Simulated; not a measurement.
The cost of calculations on Sn5H7

Sn5H7 has 12 atoms, and is taken here with a charge of +1 and with spin multiplicity 1. A run at the CCSD(T)/def2-SVP level (165 basis functions) needed 2.4 min, on 4 threads of an Arm Neoverse V2, building on an earlier run.

Neighbour distances: Sn–Sn 2.77 to 3.22 Å, Sn–H 1.72 to 2.02 Å. Single points, run with an electronic-structure code. Settings: no search from other starts; core potential; started from an earlier run. Each one ran with 4 threads of an Arm Neoverse V2.

Method     Basis                      Energy (hartree)  Correlation energy (hartree)  HOMO–LUMO gap (eV)  Wall time  Notes
PBE-D4     def2-TZVP (292 functions)  −1075.52454       –                             1.90                4.9 s
r²SCAN-D4  def2-TZVP (292 functions)  −1075.92586       –                             2.12                12 s
B3LYP-D4   def2-TZVP (292 functions)  −1075.92322       –                             2.88                11 s
PBE0-D4    def2-TZVP (292 functions)  −1075.56239       –                             3.20                14 s
ωB97M-V    def2-TZVP (292 functions)  −1075.24505       –                             6.39                28 s
MP2        def2-TZVP (292 functions)  −1072.22280       −1.59579                      –                   15 s       20 frozen orbitals
RPA@PBE    def2-TZVP (292 functions)  −1072.79424       −2.26637                      –                   22 s       20 frozen orbitals
CCSD(T)    def2-SVP (165 functions)   −1071.22380       −0.63528                      –                   2.4 min    20 frozen orbitals

No ratio to PBE-D4/def2-TZVP is drawn for the higher levels, because of different settings or a start from an earlier run.

The CCSD(T)/def2-SVP run was launched with:
    dft run in.yaml --threads 4 --pin off --events-out ev --progress --plain --max-ram 4787MiB

Times are wall-clock times, each measured once on a host shared with other jobs, which makes it rough. The times of the program are those of a development build of December 2026. Results belong to these settings; their convergence is not shown here.
